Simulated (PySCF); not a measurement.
# How long does PBE0 take for C9H9P?

C9H9P (SMILES Cc1cc2ccccc2[pH]1) has 19 atoms, and is taken here as neutral and with spin multiplicity 1. An NMR calculation at the PBE0/pcSseg-1 level (222 basis functions) finished in 50 s in PySCF, on 1 thread of an Arm Neoverse V2. Every run below took under a minute.

Neighbour distances: C–P 1.82 to 1.83 Å, C–C 1.35 to 1.49 Å, P–H 1.43 Å, C–H 1.09 to 1.10 Å. NMR calculations, run with PySCF 2.14.0 (with in-house routines). Settings: pcSseg-1 (222 functions); density fitting. Each one ran with 1 thread of an Arm Neoverse V2.

| Method | Mean C shielding (ppm) | Mean H shielding (ppm) | HOMO–LUMO gap (eV) | Wall time | Notes |
| --- | --- | --- | --- | --- | --- |
| KT3 | 66.1 | 25.99 | 3.57 | 53 s |  |
| PBE0 | 57.2 | 25.59 | 5.29 | 50 s | continuum solvent, chloroform |

No ratio is drawn from the two times, since the runs differ in settings.

Times are wall-clock times, each measured once on a host shared with other jobs, which makes it rough. The results hold for the settings shown, and need not be converged.
